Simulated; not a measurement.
# C3H3LiO: results and run times by method

C3H3LiO has 8 atoms, and is taken here as neutral and with spin multiplicity 1. A run at the r²SCAN-D4/def2-SVP level (80 basis functions) finished in 2.9 s, on 2 threads of an Intel Xeon at 2.5 GHz (Skylake/Cascade Lake). Every run below took under ten seconds.

Neighbour distances include: C–O 1.29 Å, C–C 1.30 to 1.52 Å, Li–O 1.63 Å, Li–C 2.26 Å. Single points, run with an electronic-structure code. Each run used 2 threads of an Intel Xeon at 2.5 GHz (Skylake/Cascade Lake).

| Method | Basis | Energy (hartree) | HOMO–LUMO gap (eV) | Wall time | Notes |
| --- | --- | --- | --- | --- | --- |
| r²SCAN-D4 | def2-SVP (80 functions) | −198.55421 | 3.21 | 2.9 s | no search from other starts |
| HF | STO-3G (28 functions) | −195.02950 | – | 0.47 s |  |

No cost ratio is given, since the runs differ in settings.

The r²SCAN-D4/def2-SVP run was launched with `dft run input.yaml --threads 2 --pin off --max-ram 4350MiB --events-out events.jsonl --progress --plain --runs-dir runs`.

Times are wall-clock times, each measured once on a shared host, where other jobs can slow it. The program was a development build of December 2026, and later builds may differ in speed. Unless noted, its times include a search for a lower state from other starts. Results belong to these settings; their convergence is not shown here.
